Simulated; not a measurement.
# Si15O32 at 3 levels of theory: results, times and hardware

The system is a supercell of composition Si15O32 with a charge of −4 per cell. A run at the HSE06 level (47 atoms, 1×1×1 k mesh) needed 12 s, on 8 threads of an Intel Xeon 6975P-C (Granite Rapids), building on an earlier run. Every run below took under a minute.

Cell: 47 atoms, edges of 10.098 Å, angles of 119.6°, 119.6° and 90.7°, 15.59 Å³ per atom. Single points with forces, run with an electronic-structure code. Settings: a 1×1×1 k mesh; no spin polarisation. Each one ran with 8 threads of an Intel Xeon 6975P-C (Granite Rapids).

| Method | Basis | Gap (eV) | Largest force (eV/Å) | Wall time | Notes |
| --- | --- | --- | --- | --- | --- |
| PBE | PAW (an earlier set), 420 eV | 3.20 | 0.008 | 1.0 s | started from an earlier run |
| r²SCAN | PAW (an earlier set), 500 eV | 3.72 | 0.596 | 3.6 s |  |
| HSE06 | PAW (an earlier set), 420 eV | 4.82 | 0.838 | 12 s | started from an earlier run; also populations and analysis of states |

No ratio to PBE is drawn for r²SCAN or HSE06, since the runs differ in settings. From PBE to HSE06 the gap goes from 3.20 to 4.82 eV.

The HSE06 run was launched with `dft run input.yaml --threads 8 --pin off --max-ram 18841MiB --backend cpu --events-out ev --progress --plain --runs-dir out`.

Times are wall-clock times, each measured once on a host shared with other jobs, which makes it rough. The program was a development build of December 2026, and later builds may differ in speed. Gaps lie between the cell's highest filled and lowest empty level on the k mesh. The 1×1×1 mesh is coarse, and a denser one would cost more. The results hold for the settings shown, and need not be converged.
